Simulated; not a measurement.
# CH2InNS: results and run times by method

CH2InNS has 6 atoms, and is taken here with a charge of +1 and with spin multiplicity 2. A run at the PBE0-D4/def2-TZVP level (161 basis functions) finished in 7.0 s, on 4 threads of an Arm Neoverse V2, building on an earlier run. Every run below took under a minute.

Neighbour distances: In–N 2.07 Å, C–S 1.59 Å, C–N 1.20 Å, In–H 1.70 Å. Single points, computed with an electronic-structure code. Settings: def2-TZVP (161 functions); unrestricted; no search from other starts; core potential; started from an earlier run. Each run used 4 threads of an Arm Neoverse V2.
- PBE-D4: 2.7 s; energy −681.83940 hartree
- r²SCAN-D4: 12 s; energy −682.10567 hartree
- PBE0-D4: 7.0 s; energy −681.86120 hartree

No ratio to PBE-D4 is drawn for r²SCAN-D4 or PBE0-D4, because of a start from an earlier run.

The PBE0-D4 run was launched with `dft run in.yaml --threads 4 --pin off --events-out ev --progress --plain --max-ram 3916MiB`.

Each time is the wall time of a single run on a shared host, where other jobs can slow it. The program was a development build of December 2026, and later builds may differ in speed. The results hold for the settings shown, and need not be converged.
